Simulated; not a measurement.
# The cost of calculations on C6H7FS

C6H7FS (SMILES FC1=CC=C(S)CC1) has 15 atoms, and is taken here as neutral and with spin multiplicity 1. A run at the CCSD(T)/def2-SVP level (151 basis functions) needed 3.1 min, on 2 threads of an AMD EPYC (Zen 3).

Neighbour distances include: C–S 1.76 Å, C–F 1.33 Å, C–C 1.34 to 1.53 Å, S–H 1.35 Å. Single points, run with an electronic-structure code. Hardware for each run: 2 threads of an AMD EPYC (Zen 3).

| Method | Basis | Energy (hartree) | Correlation energy (hartree) | Wall time | Notes |
| --- | --- | --- | --- | --- | --- |
| MP2 | def2-TZVPP (357 functions) | −729.74365 | −1.38883 | 69 s | 12 frozen orbitals |
| CCSD(T) | def2-SVP (151 functions) | −729.05652 | −1.21750 | 3.1 min | 12 frozen orbitals |

No ratio is drawn from the two times, since the runs differ in settings.

Another geometry was used too. Neighbour distances include: C–S 1.76 Å, C–F 1.35 Å, C–C 1.33 to 1.53 Å, S–H 1.33 Å. Single point, run with an electronic-structure code. Settings: def2-SVP (151 functions); no search from other starts. r²SCAN-D4 took 11 s on 2 threads of an AMD EPYC (Zen 3). Result: energy −730.27731 hartree, HOMO–LUMO gap 3.37 eV.

The CCSD(T)/def2-SVP run was launched with `dft run input.yaml --threads 2 --pin off --max-ram 5220MiB --events-out events.jsonl --progress --plain --runs-dir runs`.

Each time is the wall time of a single run on a shared host, where other jobs can slow it. The times of the program are those of a development build of December 2026. Unless noted, its times include a search for a lower state from other starts. The results hold for the settings shown, and need not be converged.
